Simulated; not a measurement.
# CH2BrLiSi: results and run times by method

CH2BrLiSi (SMILES C=[Si+][Li-][Br]) has 6 atoms, and is taken here as neutral and with spin multiplicity 1. A run at the r²SCAN-D4/def2-SVP level (83 basis functions) finished in 7.9 s, on 1 thread of an Intel Xeon at 2.5 GHz (Skylake/Cascade Lake). Every run below took under ten seconds.

Neighbour distances: Li–Br 2.27 Å, Si–C 1.75 Å, Li–Si 2.59 Å, C–H 1.08 Å. Single points, run with an electronic-structure code. Each run used 1 thread of an Intel Xeon at 2.5 GHz (Skylake/Cascade Lake).

| Method | Basis | Energy (hartree) | Wall time | Notes |
| --- | --- | --- | --- | --- |
| r²SCAN-D4 | def2-SVP (83 functions) | −2909.96820 | 7.9 s | no search from other starts |
| HF | STO-3G (39 functions) | −2876.16423 | 1.9 s |  |

No cost ratio is given, since the runs differ in settings. A busy host probably lengthened the run of r²SCAN-D4/def2-SVP.

The r²SCAN-D4/def2-SVP run was launched with `dft run input.yaml --threads 1 --pin off --max-ram 2610MiB --events-out events.jsonl --progress --plain --runs-dir runs`.

Each time is the wall time of a single run on a shared host, where other jobs can slow it. The program was a development build of December 2026, and later builds may differ in speed. Unless noted, its times include a search for a lower state from other starts. Results belong to these settings; their convergence is not shown here.
